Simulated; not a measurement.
# What r²SCAN and CCSD(T) cost for C3H6AgB

C3H6AgB (SMILES CC=C[BH][Ag]) has 11 atoms, and is taken here as neutral and with spin multiplicity 1. A run at the CCSD(T)/def2-SVP level (117 basis functions) took 37 s, on 2 threads of an Arm Neoverse V1.

Neighbour distances include: Ag–B 2.11 Å, C–C 1.35 to 1.49 Å, B–C 1.54 Å, C–H 1.10 Å. Single points, computed with an electronic-structure code. Settings: core potential. Each run used 2 threads of an Arm Neoverse V1.

| Method | Basis | Energy (hartree) | Correlation energy (hartree) | HOMO–LUMO gap (eV) | Dipole (D) | Wall time | Notes |
| --- | --- | --- | --- | --- | --- | --- | --- |
| PBE0 | def2-TZVPD (242 functions) | −289.58316 | – | 3.96 | 1.19 | 11 s | also forces |
| MP2 | def2-TZVPP (264 functions) | −289.18229 | −1.29526 | – | – | 11 s | 4 frozen orbitals |
| CCSD(T) | def2-SVP (117 functions) | −288.60835 | −0.90949 | – | – | 37 s | 4 frozen orbitals |

No ratio to PBE0/def2-TZVPD is drawn for MP2/def2-TZVPP or CCSD(T)/def2-SVP, since the runs differ in settings.

Another geometry was used too. Neighbour distances include: Ag–B 2.14 Å, C–C 1.34 to 1.50 Å, B–C 1.56 Å, C–H 1.08 to 1.09 Å. Single point, computed with an electronic-structure code. Settings: def2-SVP (117 functions); no search from other starts; core potential. r²SCAN-D4 took 3.3 s on 2 threads of an Arm Neoverse V1. Result: energy −289.53481 hartree.

The CCSD(T)/def2-SVP run was launched with `dft run input.yaml --threads 2 --pin off --max-ram 4350MiB --events-out events.jsonl --progress --plain --runs-dir runs`.

Times are wall-clock times, each measured once on a shared host, where other jobs can slow it. The program was a development build of December 2026, and later builds may differ in speed. Unless noted, its times include a search for a lower state from other starts. Results belong to these settings; their convergence is not shown here.
